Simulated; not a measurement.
# Timings for InSi2H6F: HF and r²SCAN

InSi2H6F (SMILES F[SiH+][InH2-][SiH3]) has 10 atoms, and is taken here as neutral and with spin multiplicity 1. A run at the r²SCAN-D4/def2-SVP level (106 basis functions) took 1.9 s, on 2 threads of an Intel Xeon Platinum 8259CL (Cascade Lake). Every run below took under ten seconds.

Neighbour distances: In–Si 2.57 to 2.76 Å, Si–F 1.64 Å, In–H 1.76 to 1.81 Å, Si–H 1.47 to 1.48 Å. Single points, computed with an electronic-structure code. Each run used 2 threads of an Intel Xeon Platinum 8259CL (Cascade Lake).
- r²SCAN-D4 (def2-SVP, 106 functions; no search from other starts; core potential): 1.9 s; energy −872.22287 hartree, HOMO–LUMO gap 2.44 eV
- HF (STO-3G, 56 functions): 0.89 s; energy −6355.54924 hartree

No ratio is drawn from the two times, since the runs differ in settings.

The r²SCAN-D4/def2-SVP run was launched with `dft run input.yaml --threads 2 --pin off --max-ram 4350MiB --events-out events.jsonl --progress --plain --runs-dir runs`.

Times are wall-clock times, each measured once on a shared host, where other jobs can slow it. The times of the program are those of a development build of December 2026. Unless noted, its times include a search for a lower state from other starts. The results hold for the settings shown, and need not be converged.
